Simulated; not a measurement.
# The cost of calculations on GaAlNH5

GaAlNH5 (SMILES [AlH2][NH][GaH2]) has 8 atoms, and is taken here as neutral and with spin multiplicity 1. A run at the CCSD(T)/def2-TZVP level (146 basis functions) finished in 7.8 s, on 2 threads of an Intel Xeon 6975P-C (Granite Rapids).

Neighbour distances include: Ga–N 1.85 Å, Al–N 1.80 Å, Ga–H 1.57 Å, Al–H 1.58 Å. Single points, run with an electronic-structure code. Each run used 2 threads of an Intel Xeon 6975P-C (Granite Rapids).

| Method | Basis | Energy (hartree) | Correlation energy (hartree) | HOMO–LUMO gap (eV) | Dipole (D) | Wall time | Notes |
| --- | --- | --- | --- | --- | --- | --- | --- |
| PBE0 | def2-TZVPD (179 functions) | −2224.65825 | – | 6.69 | 0.80 | 2.8 s | also forces |
| CCSD(T) | def2-TZVP (146 functions) | −2223.15121 | −0.56204 | – | – | 7.8 s | 15 frozen orbitals |

No cost ratio is given, since the runs differ in settings.

Another geometry was used too. Neighbour distances include: Ga–N 1.86 Å, Al–N 1.80 Å, Ga–H 1.56 to 1.57 Å, Al–H 1.54 Å. Single point, computed with an electronic-structure code. Settings: def2-SVP (89 functions); no search from other starts. r²SCAN-D4 took 0.74 s on 2 threads of an Intel Xeon 6975P-C (Granite Rapids). Result: energy −2224.62571 hartree, HOMO–LUMO gap 5.04 eV.

The CCSD(T)/def2-TZVP run was launched with `dft run input.yaml --threads 2 --pin off --max-ram 4350MiB --events-out events.jsonl --progress --plain --runs-dir runs`.

Times are wall-clock times, each measured once on a shared host, where other jobs can slow it. The times of the program are those of a development build of December 2026. Unless noted, its times include a search for a lower state from other starts. Results belong to these settings; their convergence is not shown here.
